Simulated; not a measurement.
# WB6 at 3 levels of theory: results, times and hardware

WB6 has 7 atoms, and is taken here as neutral and with spin multiplicity 1. A run at the PBE0-D4/def2-TZVP level (226 basis functions) needed 4.3 s, on 4 threads of an Arm Neoverse V2. Every run below took under ten seconds.

Neighbour distances: W–B 1.99 to 2.86 Å, B–B 1.57 to 1.76 Å. Single points, computed with an electronic-structure code. Settings: def2-TZVP (226 functions); no search from other starts; core potential. Each run used 4 threads of an Arm Neoverse V2.

| Method | Energy (hartree) | HOMO–LUMO gap (eV) | Wall time | Notes |
| --- | --- | --- | --- | --- |
| PBE-D4 | −215.81465 | 0.56 | 2.5 s | started from an earlier run |
| r²SCAN-D4 | −215.92487 | 1.01 | 5.5 s | started from an earlier run |
| PBE0-D4 | −215.76497 | 2.35 | 4.3 s |  |

No ratio to PBE-D4 is drawn for r²SCAN-D4 or PBE0-D4, because of different settings or a start from an earlier run.

The PBE0-D4 run was launched with `dft run in.yaml --threads 4 --pin off --events-out ev --progress --plain --max-ram 4787MiB`.

Times are wall-clock times, each measured once on a host shared with other jobs, which makes it rough. The times of the program are those of a development build of December 2026. The results hold for the settings shown, and need not be converged.
